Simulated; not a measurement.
# C2H4Be: results and run times by method

C2H4Be has 7 atoms, and is taken here as neutral and with spin multiplicity 1. A run at the r²SCAN-D4/def2-SVP level (57 basis functions) took 1.9 s, on 1 thread of an Arm Neoverse V1. Every run below took under ten seconds.

Neighbour distances: C–C 1.52 Å, Be–C 1.54 Å, C–H 1.09 Å. Single points, computed with an electronic-structure code. Hardware for each run: 1 thread of an Arm Neoverse V1.

| Method | Basis | Energy (hartree) | Wall time | Notes |
| --- | --- | --- | --- | --- |
| r²SCAN-D4 | def2-SVP (57 functions) | −93.06747 | 1.9 s | no search from other starts |
| HF | STO-3G (19 functions) | −91.37637 | 0.16 s |  |

No cost ratio is given, since the runs differ in settings.

The r²SCAN-D4/def2-SVP run was launched with `dft run input.yaml --threads 1 --pin off --max-ram 2610MiB --events-out events.jsonl --progress --plain --runs-dir runs`.

Times are wall-clock times, each measured once on a host shared with other jobs, which makes it rough. The program was a development build of December 2026, and later builds may differ in speed. Unless noted, its times include a search for a lower state from other starts. Results belong to these settings; their convergence is not shown here.
